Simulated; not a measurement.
# The cost of calculations on Si2NH3IF

Si2NH3IF (SMILES F[SiH2]N[Si]I) has 8 atoms, and is taken here as neutral and with spin multiplicity 3, which need not be its ground state. A run at the PBE0/def2-TZVPD level (249 basis functions) took 19 s, on 2 threads of an Arm Neoverse V1. Every run below took under a minute.

Neighbour distances include: Si–I 2.54 Å, Si–F 1.63 Å, Si–N 1.74 to 1.75 Å, Si–H 1.48 Å. Single point, computed with an electronic-structure code. Settings: def2-TZVPD (249 functions); unrestricted; core potential. PBE0 took 19 s on 2 threads of an Arm Neoverse V1. Result: energy −1032.83905 hartree.

Another geometry was used too. Neighbour distances include: Si–I 2.51 Å, Si–F 1.61 Å, Si–N 1.72 to 1.73 Å, Si–H 1.45 Å. Single point, computed with an electronic-structure code. Settings: def2-SVP (105 functions); unrestricted; no search from other starts; core potential. r²SCAN-D4 took 4.5 s on 2 threads of an Arm Neoverse V1. Result: energy −1032.80450 hartree.

The PBE0/def2-TZVPD run was launched with `dft run input.yaml --threads 2 --pin off --max-ram 4350MiB --events-out events.jsonl --progress --plain --runs-dir runs`.

Times are wall-clock times, each measured once on a shared host, where other jobs can slow it. The times of the program are those of a development build of December 2026. Unless noted, its times include a search for a lower state from other starts. Results belong to these settings; their convergence is not shown here.
